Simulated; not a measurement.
The cost of calculations on CHAlNSe

CHAlNSe (SMILES [AlH][N]=C=[Se]) has 5 atoms, and is taken here as neutral and with spin multiplicity 2. A run at the r²SCAN-D4/def2-SVP level (83 basis functions) took 5.1 s, on 1 thread of an Arm Neoverse V1. Every run below took under ten seconds.

Neighbour distances: C–Se 1.68 Å, Al–N 1.81 Å, C–N 1.20 Å, Al–H 1.57 Å. Single points, computed with an electronic-structure code. Settings: unrestricted. Each one ran with 1 thread of an Arm Neoverse V1.

Method     Basis                    Energy (hartree)  Wall time  Notes
r²SCAN-D4  def2-SVP (83 functions)  −2736.90817       5.1 s      no search from other starts
HF         STO-3G (38 functions)    −2704.27162       0.77 s

No cost ratio is given, since the runs differ in settings.

The r²SCAN-D4/def2-SVP run was launched with:
    dft run input.yaml --threads 1 --pin off --max-ram 2610MiB --events-out events.jsonl --progress --plain --runs-dir runs

Each time is the wall time of a single run on a shared host, where other jobs can slow it. The program was a development build of December 2026, and later builds may differ in speed. Unless noted, its times include a search for a lower state from other starts. The results hold for the settings shown, and need not be converged.
